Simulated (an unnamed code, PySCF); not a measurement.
# How long does CCSD(T) take for C4H6O?

C4H6O (SMILES C1=CCOC1) has 11 atoms, and is taken here as neutral and with spin multiplicity 1. A run at the CCSD(T)/def2-SVP level (100 basis functions) needed 47 s in the unnamed code, on 1 thread of an Arm Neoverse V1.

Neighbour distances: C–O 1.42 Å, C–C 1.32 to 1.49 Å, C–H 1.08 to 1.10 Å. Single points, computed with the unnamed code. Settings: def2-SVP (100 functions). Hardware for each run: 1 thread of an Arm Neoverse V1.

| Method | Energy (hartree) | Correlation energy (hartree) | HOMO–LUMO gap (eV) | Wall time | Notes |
| --- | --- | --- | --- | --- | --- |
| PBE | −230.75538 | – | 4.58 | 9.0 s |  |
| SVWN5 | −229.06136 | – | 4.44 | 6.0 s |  |
| r²SCAN | −230.90708 | – | 5.08 | 16 s |  |
| HF | −229.61508 | – | 14.15 | 4.2 s |  |
| B3LYP | −231.04615 | – | 6.65 | 9.9 s |  |
| HSE06 | −230.76702 | – | 6.30 | 11 s |  |
| ωB97M-V | −230.94255 | – | 11.60 | 88 s |  |
| PBE-QIDH | −230.68122 | – | – | 14 s | 5 frozen orbitals |
| MP2 | −230.32791 | −0.71283 | – | 4.8 s | 5 frozen orbitals |
| RPA@PBE | −230.71704 | −1.14019 | – | 17 s | 5 frozen orbitals |
| CCSD(T) | −230.39868 | −0.78360 | – | 47 s | 5 frozen orbitals |

On like hardware and at like settings, PBE-QIDH took about 1.6 times as long as PBE, MP2 about 0.54 times and RPA@PBE about 1.9 times. A ratio under one can come from fewer iterations or a quieter host. No ratio to PBE is drawn for CCSD(T), since the runs differ in settings. MP2 gives 91 % of the correlation energy of CCSD(T).

Another geometry was used too. Neighbour distances: C–O 1.42 Å, C–C 1.32 to 1.50 Å, C–H 1.07 to 1.10 Å. Single points, computed with PySCF 2.14.0.

| Method | Basis | Energy (hartree) | Correlation energy (hartree) | HOMO–LUMO gap (eV) | Dipole (D) | Notes |
| --- | --- | --- | --- | --- | --- | --- |
| PBE | def2-SVP (100 functions) | −230.75465 | – | 4.57 | 1.54 |  |
| r²SCAN | def2-SVP (100 functions) | −230.90643 | – | 5.08 | 1.63 |  |
| HF | def2-SVP (100 functions) | −229.61459 | – | 14.19 | 1.96 | also forces |
| B3LYP | def2-SVP (100 functions) | −231.04558 | – | 6.65 | 1.66 |  |
| B2PLYP | def2-SVP (100 functions) | −230.79640 | – | – | – | 5 frozen orbitals |
| MP2 | cc-pVDZ (100 functions) | −230.51894 | −0.71501 | – | – | 5 frozen orbitals; also forces |
| CCSD(T) | def2-SVP (100 functions) | −230.39812 | −0.78353 | – | – | 5 frozen orbitals |

The CCSD(T)/def2-SVP (unnamed code) run was launched with `dft run job.yaml --threads 1 --pin off --max-ram 3480MiB --events-out events.jsonl --progress --plain --runs-dir runs`.

Times are wall-clock times, each measured once on a host shared with other jobs, which makes it rough. The unnamed code was a development build of December 2026, and later builds may differ in speed. Unless noted, its times include a search for a lower state from other starts. The results hold for the settings shown, and need not be converged.
